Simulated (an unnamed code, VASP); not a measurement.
RbLuSe2 at 2 levels of theory: results, times and hardware

The system is a crystal of composition RbLuSe2. A relaxation of cell and atoms at the r²SCAN+rVV10 level (8 atoms, 4×4×4 k mesh) needed 2.1 min in the unnamed code, on 4 threads of an Intel Xeon at 2.5 GHz (Skylake/Cascade Lake).

Starting cell: 8 atoms, space group I4/mcm, edges of 6.871 Å, angles of 106°, 106° and 116.6°, 30.84 Å³ per atom. Relaxation of cell and atoms, run with the unnamed code. Settings: plane waves to 500 eV with PAW; a 4×4×4 k mesh; no spin polarisation. r²SCAN+rVV10 took 2.1 min on 4 threads of an Intel Xeon at 2.5 GHz (Skylake/Cascade Lake). Result: relaxed volume 31.25 Å³/atom, gap 2.66 eV.

Starting cell: 8 atoms, space group I4/mcm, edges of 6.782 Å, angles of 104.8°, 104.8° and 119.2°, 29.35 Å³ per atom. Relaxation of cell and atoms, computed with VASP 6.6.1. Settings: plane waves to 600 eV with PAW (Lu, Rb_sv, Se); a 4×4×4 k mesh; no spin polarisation; PBEsol. Result: relaxed volume 30.99 Å³/atom, gap 2.18 eV.

The r²SCAN+rVV10 run was launched with:
    dft run input.yaml --threads 4 --pin off --max-ram 4608MiB --backend cpu --events-out ev --progress --plain --runs-dir out

Each time is the wall time of a single run on a shared host, where other jobs can slow it. The unnamed code was a development build of December 2026, and later builds may differ in speed. Gaps are read on the k mesh, which can miss the band edges. Results belong to these settings; their convergence is not shown here.
